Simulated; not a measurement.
# AgH2Se at 10 levels of theory: results, times and hardware

AgH2Se has 4 atoms, and is taken here with a charge of +1 and with spin multiplicity 1. A run at the CCSD(T)/def2-TZVPPD level (147 basis functions) took 19 s, on 2 threads of an Arm Neoverse V1.

Neighbour distances: Ag–Se 2.54 Å, Se–H 1.47 Å. Single points, run with an electronic-structure code. Settings: core potential. Each one ran with 2 threads of an Arm Neoverse V1.

| Method | Basis | Energy (hartree) | Correlation energy (hartree) | HOMO–LUMO gap (eV) | Wall time | Notes |
| --- | --- | --- | --- | --- | --- | --- |
| PBE-D4 | def2-TZVPPD (147 functions) | −2549.15131 | – | – | 2.2 s |  |
| revPBE-D4 | def2-TZVPPD (147 functions) | −2549.37076 | – | – | 2.0 s |  |
| B97M-V | def2-TZVPPD (147 functions) | −2549.05370 | – | – | 9.5 s |  |
| r²SCAN-D4 | def2-TZVPPD (147 functions) | −2549.53674 | – | – | 5.0 s |  |
| HSE06-D4 | def2-TZVPPD (147 functions) | −2549.21729 | – | – | 2.8 s |  |
| PBE0-D4 | def2-TZVPPD (147 functions) | −2549.21529 | – | 5.68 | 3.4 s |  |
| ωB97M-V | def2-TZVPPD (147 functions) | −2549.29657 | – | – | 10 s |  |
| B2PLYP | def2-TZVPPD (147 functions) | −2549.03752 | – | – | 4.6 s | 9 frozen orbitals |
| MP2 | def2-QZVPPD (252 functions) | −2548.28389 | −1.31328 | – | 9.0 s | 9 frozen orbitals |
| CCSD(T) | def2-TZVPPD (147 functions) | −2547.86264 | −0.94084 | – | 19 s | 9 frozen orbitals |

On like hardware and at like settings, ωB97M-V/def2-TZVPPD took about 4.5 times as long as PBE-D4/def2-TZVPPD, B2PLYP/def2-TZVPPD about 2.1 times and CCSD(T)/def2-TZVPPD about 8.4 times. No ratio to PBE-D4/def2-TZVPPD is drawn for MP2/def2-QZVPPD, since the runs differ in settings.

The CCSD(T)/def2-TZVPPD run was launched with `dft run in.yaml --threads 2 --pin off --events-out ev --progress --plain --max-ram 5222MiB`.

Each time is the wall time of a single run on a host shared with other jobs, which makes it rough. The times of the program are those of a development build of December 2026. Unless noted, its times include a search for a lower state from other starts. The results hold for the settings shown, and need not be converged.
